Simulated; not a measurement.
The cost of calculations on CH5BClFOSi

CH5BClFOSi (SMILES FCB(Cl)O[SiH3]) has 11 atoms, and is taken here as neutral and with spin multiplicity 1. A run at the CCSD(T)/def2-TZVPP level (278 basis functions) needed 3.9 min, on 4 threads of an Arm Neoverse V2. Every run below took under five minutes.

Neighbour distances include: B–Cl 1.78 Å, Si–O 1.67 Å, C–F 1.38 Å, B–O 1.33 Å. Single points, run with an electronic-structure code. Each run used 4 threads of an Arm Neoverse V2.

Method     Basis                       Energy (hartree)  Correlation energy (hartree)  HOMO–LUMO gap (eV)  Dipole (D)  Wall time  Notes
PBE-D4     def2-TZVPP (278 functions)  −990.36751        –                             5.87                1.13        2.5 s      also forces
r²SCAN-D4  def2-TZVPP (278 functions)  −990.80149        –                             6.60                1.11        4.9 s      also forces
PBE0-D4    def2-TZVPP (278 functions)  −990.44670        –                             8.46                –           3.2 s
ωB97M-V    def2-TZVPP (278 functions)  −990.85294        –                             12.71               1.21        12 s       also forces
ωB97X-V    def2-TZVPP (278 functions)  −990.78729        –                             13.17               –           8.0 s
B2PLYP     def2-TZVPP (278 functions)  −990.56339        –                             –                   –           6.0 s      14 frozen orbitals
MP2        def2-QZVPP (518 functions)  −989.64076        −1.14486                      –                   –           22 s       14 frozen orbitals
CCSD(T)    def2-TZVPP (278 functions)  −989.60908        −1.14621                      –                   –           3.9 min    14 frozen orbitals

On like hardware and at like settings, r²SCAN-D4/def2-TZVPP took about 1.9 times as long as PBE-D4/def2-TZVPP, and ωB97M-V/def2-TZVPP about 4.8 times. No ratio to PBE-D4/def2-TZVPP is drawn for the other higher levels, since the runs differ in settings.

The CCSD(T)/def2-TZVPP run was launched with:
    dft run in.yaml --threads 4 --pin off --events-out ev --progress --plain --max-ram 10444MiB

Times are wall-clock times, each measured once on a shared host, where other jobs can slow it. The times of the program are those of a development build of December 2026. Unless noted, its times include a search for a lower state from other starts. Results belong to these settings; their convergence is not shown here.
